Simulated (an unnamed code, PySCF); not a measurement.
# The cost of calculations on C5H7BCl2

C5H7BCl2 (SMILES C=C1CC(B(Cl)Cl)C1) has 15 atoms, and is taken here as neutral and with spin multiplicity 1.

Neighbour distances: B–Cl 1.72 Å, C–C 1.32 to 1.55 Å, B–C 1.58 Å, C–H 1.08 to 1.09 Å. Single points, computed with the unnamed code. Each run used 4 threads of an Arm Neoverse V1.
- r²SCAN-D4 (def2-SVP, 155 functions; no search from other starts): 2.7 s; energy −1139.39597 hartree
- HF (STO-3G, 55 functions): 0.26 s; energy −1124.68222 hartree

No ratio is drawn from the two times, since the runs differ in settings.

Neighbour distances: B–Cl 1.72 Å, C–C 1.32 to 1.55 Å, B–C 1.58 Å, C–H 1.08 to 1.09 Å. TDDFT calculation with polarisability, computed with PySCF 2.14.0 (with in-house routines). Settings: def2-SVPD (230 functions); density fitting; PBE0 (3 singlets and 5 triplets). Result: lowest singlet excitation 4.92 eV, HOMO–LUMO gap 5.86 eV.

The r²SCAN-D4/def2-SVP run was launched with `dft run input.yaml --threads 4 --pin off --max-ram 7830MiB --events-out events.jsonl --progress --plain --runs-dir runs`.

Each time is the wall time of a single run on a host shared with other jobs, which makes it rough. The unnamed code was a development build of December 2026, and later builds may differ in speed. Unless noted, its times include a search for a lower state from other starts. The results hold for the settings shown, and need not be converged.
